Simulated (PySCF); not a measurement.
# What ωB97X-D and PBE0 cost for C5H10GaNSSi

C5H10GaNSSi (SMILES [SiH3][S][GaH2-][n+]1ccccc1) has 19 atoms, and is taken here as neutral and with spin multiplicity 1. An NMR calculation at the PBE0/pcSseg-1 level (241 basis functions) took 52 s in PySCF, on 1 thread of an Arm Neoverse V1.

Neighbour distances include: Ga–S 2.29 Å, Ga–N 2.11 Å, Si–S 2.13 Å, C–N 1.34 Å. NMR calculations, computed with PySCF 2.14.0 (with in-house routines). Settings: pcSseg-1 (241 functions); density fitting. Each run used 1 thread of an Arm Neoverse V1.

| Method | Mean C shielding (ppm) | Mean H shielding (ppm) | HOMO–LUMO gap (eV) | Wall time | Notes |
| --- | --- | --- | --- | --- | --- |
| PBE0 | 40.0 | 24.65 | 5.29 | 52 s | continuum solvent, dimethylsulfoxide |
| ωB97X-D | 40.0 | 24.82 | 7.75 | 73 s |  |

No cost ratio is given, since the runs differ in settings.

Each time is the wall time of a single run on a host shared with other jobs, which makes it rough. Results belong to these settings; their convergence is not shown here.
